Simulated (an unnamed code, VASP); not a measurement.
Li2CdSiTe4: results and run times by method

The system is a crystal of composition Li2CdSiTe4. A relaxation of cell and atoms at the r²SCAN+rVV10 level (8 atoms, 6×6×6 k mesh) took 4.3 h in VASP, with 1 MPI rank on an Intel Xeon.

Starting cell: 8 atoms, space group I-4, edges of 7.463 Å, angles of 129.5°, 129.5° and 74.2°, 30.17 Å³ per atom. Relaxation of cell and atoms, run with VASP 6.6.1. Settings: plane waves to 830 eV with PAW (Cd, Li_sv, Si, Te); a 6×6×6 k mesh; no spin polarisation. r²SCAN+rVV10 took 4.3 h with 1 MPI rank on an Intel Xeon. Result: relaxed volume 30.55 Å³/atom, gap 1.99 eV.

The time of r²SCAN+rVV10 includes a first relaxation with PBE, which took 46 min.

Starting cell: 8 atoms, space group I-4, edges of 7.335 Å, angles of 131.8°, 131.8° and 70.5°, 26.85 Å³ per atom. Relaxation of cell and atoms, computed with the unnamed code. Settings: plane waves to 420 eV with PAW; a 6×6×6 k mesh; no spin polarisation; PBEsol. Result: relaxed volume 30.17 Å³/atom, gap 1.65 eV.

Each step of the r²SCAN+rVV10 run was launched with:
    mpirun -np 1 vasp_std > vasp.out

Each time is the wall time of a single run on a shared host, where other jobs can slow it. The unnamed code was a development build of December 2026. Gaps are read on the k mesh, which can miss the band edges. Results belong to these settings; their convergence is not shown here.
